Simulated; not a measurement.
# The cost of calculations on AlSiNH4O

AlSiNH4O (SMILES [OH][AlH-]1[NH+]=[SiH]1) has 8 atoms, and is taken here as neutral and with spin multiplicity 1. A run at the r²SCAN-D4/def2-SVP level (84 basis functions) needed 2.4 s, on 2 threads of an Intel Xeon at 2.5 GHz (Skylake/Cascade Lake). Every run below took under ten seconds.

Neighbour distances include: Al–Si 2.45 Å, Al–O 1.65 Å, Si–N 1.71 Å, Al–N 1.87 Å. Single points, run with an electronic-structure code. Each run used 2 threads of an Intel Xeon at 2.5 GHz (Skylake/Cascade Lake).

| Method | Basis | Energy (hartree) | HOMO–LUMO gap (eV) | Wall time | Notes |
| --- | --- | --- | --- | --- | --- |
| r²SCAN-D4 | def2-SVP (84 functions) | −663.95630 | 3.53 | 2.4 s | no search from other starts |
| HF | STO-3G (32 functions) | −654.49663 | – | 0.34 s |  |

No ratio is drawn from the two times, since the runs differ in settings.

The r²SCAN-D4/def2-SVP run was launched with `dft run input.yaml --threads 2 --pin off --max-ram 4350MiB --events-out events.jsonl --progress --plain --runs-dir runs`.

Times are wall-clock times, each measured once on a shared host, where other jobs can slow it. The times of the program are those of a development build of December 2026. Unless noted, its times include a search for a lower state from other starts. The results hold for the settings shown, and need not be converged.
